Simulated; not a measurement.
# The cost of calculations on CH3Cl3Si

CH3Cl3Si (SMILES Cl[SiH2]C(Cl)Cl) has 8 atoms, and is taken here as neutral and with spin multiplicity 1. A run at the r²SCAN-D4/def2-SVP level (101 basis functions) needed 0.76 s, on 2 threads of an AMD EPYC 9R45 (Zen 5). Every run below took under ten seconds.

Neighbour distances include: Si–Cl 1.99 Å, C–Cl 1.78 Å, Si–C 1.93 Å, Si–H 1.46 Å. Single points, computed with an electronic-structure code. Each one ran with 2 threads of an AMD EPYC 9R45 (Zen 5).

| Method | Basis | Energy (hartree) | Wall time | Notes |
| --- | --- | --- | --- | --- |
| r²SCAN-D4 | def2-SVP (101 functions) | −1709.35296 | 0.76 s | no search from other starts |
| HF | STO-3G (44 functions) | −1688.54918 | 0.14 s |  |

No ratio is drawn from the two times, since the runs differ in settings.

The r²SCAN-D4/def2-SVP run was launched with `dft run input.yaml --threads 2 --pin off --max-ram 4350MiB --events-out events.jsonl --progress --plain --runs-dir runs`.

Each time is the wall time of a single run on a host shared with other jobs, which makes it rough. The times of the program are those of a development build of December 2026. Unless noted, its times include a search for a lower state from other starts. The results hold for the settings shown, and need not be converged.
